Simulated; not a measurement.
C5H16InN: results and run times by method

C5H16InN has 23 atoms, and is taken here with a charge of +1 and with spin multiplicity 2. A run at the PBE0-D4/def2-TZVP level (332 basis functions) finished in 5.5 s, on one NVIDIA H100 GPU and 2 threads of an AMD EPYC 7R13 (Zen 3).

Neighbour distances include: In–N 2.46 Å, In–C 2.20 to 2.21 Å, C–N 1.47 Å, N–H 1.03 Å. Single points, run with an electronic-structure code. Settings: def2-TZVP (332 functions); unrestricted; no search from other starts; core potential. Hardware for each run: one NVIDIA H100 GPU and 2 threads of an AMD EPYC 7R13 (Zen 3).

Method   Energy (hartree)  Wall time  Notes
PBE-D4   −444.49263        3.1 s      started from an earlier run
HF       −442.10638        3.2 s      started from an earlier run
PBE0-D4  −444.52626        5.5 s

No ratio to PBE-D4 is drawn for PBE0-D4, since the runs differ in settings.

The PBE0-D4 run was launched with:
    dft run in.yaml --threads 2 --pin off --events-out ev --progress --plain --max-ram 31744MiB --backend cuda --devices 0, --max-vram 18GiB

Times are wall-clock times, each measured once on a host shared with other jobs, which makes it rough. Other jobs may have used the GPU too. The program was a development build of December 2026, and later builds may differ in speed. Results belong to these settings; their convergence is not shown here.
